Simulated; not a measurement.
# C2H5NOSSi at 8 levels of theory: results, times and hardware

C2H5NOSSi (SMILES O[SiH2]N1C=C1S) has 11 atoms, and is taken here as neutral and with spin multiplicity 1. A run at the CCSD(T)/def2-TZVPP level (278 basis functions) needed 4.0 min, on 4 threads of an Arm Neoverse V2. Every run below took under five minutes.

Neighbour distances include: Si–O 1.65 Å, C–S 1.70 Å, Si–N 1.75 Å, C–N 1.49 to 1.51 Å. Single points, run with an electronic-structure code. Each run used 4 threads of an Arm Neoverse V2.

| Method | Basis | Energy (hartree) | Correlation energy (hartree) | HOMO–LUMO gap (eV) | Dipole (D) | Wall time | Notes |
| --- | --- | --- | --- | --- | --- | --- | --- |
| PBE-D4 | def2-TZVPP (278 functions) | −896.36824 | – | 2.77 | 2.07 | 3.4 s | also forces |
| r²SCAN-D4 | def2-TZVPP (278 functions) | −896.75622 | – | 3.10 | 2.08 | 7.0 s | also forces |
| PBE0-D4 | def2-TZVPP (278 functions) | −896.42876 | – | 4.92 | – | 4.4 s |  |
| ωB97M-V | def2-TZVPP (278 functions) | −896.80693 | – | 9.22 | 2.17 | 16 s | also forces |
| ωB97X-V | def2-TZVPP (278 functions) | −896.74588 | – | 9.44 | – | 11 s |  |
| B2PLYP | def2-TZVPP (278 functions) | −896.51419 | – | – | – | 9.0 s | 14 frozen orbitals |
| MP2 | def2-QZVPP (518 functions) | −895.61792 | −1.13321 | – | – | 29 s | 14 frozen orbitals |
| CCSD(T) | def2-TZVPP (278 functions) | −895.59618 | −1.14183 | – | – | 4.0 min | 14 frozen orbitals |

On like hardware and at like settings, r²SCAN-D4/def2-TZVPP took about 2.1 times as long as PBE-D4/def2-TZVPP, and ωB97M-V/def2-TZVPP about 4.8 times. No ratio to PBE-D4/def2-TZVPP is drawn for the other higher levels, since the runs differ in settings.

The CCSD(T)/def2-TZVPP run was launched with `dft run in.yaml --threads 4 --pin off --events-out ev --progress --plain --max-ram 10444MiB`.

Times are wall-clock times, each measured once on a shared host, where other jobs can slow it. The program was a development build of December 2026, and later builds may differ in speed. Unless noted, its times include a search for a lower state from other starts. The results hold for the settings shown, and need not be converged.
